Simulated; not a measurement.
# How long does PBE0 take for C3H18B3N3?

C3H18B3N3 has 27 atoms, and is taken here with a charge of +1 and with spin multiplicity 2. A run at the PBE0-D4/def2-TZVP level (387 basis functions) took 14 s, on one NVIDIA H100 GPU and 2 threads of an AMD EPYC 7R13 (Zen 3). Every run below took under a minute.

Neighbour distances include: C–N 1.48 Å, B–N 1.58 to 1.59 Å, N–H 1.02 Å, C–H 1.10 Å. Single points, computed with an electronic-structure code. Settings: def2-TZVP (387 functions); unrestricted; no search from other starts. Each one ran with one NVIDIA H100 GPU and 2 threads of an AMD EPYC 7R13 (Zen 3).

| Method | Energy (hartree) | Wall time | Notes |
| --- | --- | --- | --- |
| PBE-D4 | −363.39117 | 8.0 s | started from an earlier run |
| PBE0-D4 | −363.43675 | 14 s |  |
| r²SCANh-D4 | −363.64563 | 14 s | started from an earlier run |

No ratio to PBE-D4 is drawn for PBE0-D4 or r²SCANh-D4, because of different settings or a start from an earlier run.

The PBE0-D4 run was launched with `dft run in.yaml --threads 2 --pin off --events-out ev --progress --plain --max-ram 32768MiB --backend cuda --devices 0, --max-vram 18GiB`.

Times are wall-clock times, each measured once on a host shared with other jobs, which makes it rough. Other jobs may have used the GPU too. The program was a development build of December 2026, and later builds may differ in speed. The results hold for the settings shown, and need not be converged.
